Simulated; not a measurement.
# Si3H6F at 3 levels of theory: results, times and hardware

Si3H6F (SMILES [F+]1[SiH2][SiH2][SiH2]1) has 10 atoms, and is taken here with a charge of +1 and with spin multiplicity 1. A run at the CCSD(T)/def2-SVP level (98 basis functions) finished in 6.0 s, on 2 threads of an AMD EPYC 7R43 (Zen 3). Every run below took under a minute.

Neighbour distances: Si–Si 2.36 Å, Si–F 1.84 Å, Si–H 1.48 Å. Single points, run with an electronic-structure code. Each run used 2 threads of an AMD EPYC 7R43 (Zen 3).
- PBE0 (def2-TZVPD, 223 functions; also forces): 11 s; energy −971.29239 hartree, HOMO–LUMO gap 6.06 eV
- MP2 (def2-TZVPP, 241 functions; 16 frozen orbitals): 7.8 s; energy −970.18696 hartree, correlation energy −0.59528 hartree
- CCSD(T) (def2-SVP, 98 functions; 16 frozen orbitals): 6.0 s; energy −969.68776 hartree, correlation energy −0.53372 hartree

No ratio to PBE0/def2-TZVPD is drawn for MP2/def2-TZVPP or CCSD(T)/def2-SVP, since the runs differ in settings.

The CCSD(T)/def2-SVP run was launched with `dft run input.yaml --threads 2 --pin off --max-ram 4350MiB --events-out events.jsonl --progress --plain --runs-dir runs`.

Each time is the wall time of a single run on a shared host, where other jobs can slow it. The times of the program are those of a development build of December 2026. Unless noted, its times include a search for a lower state from other starts. Results belong to these settings; their convergence is not shown here.
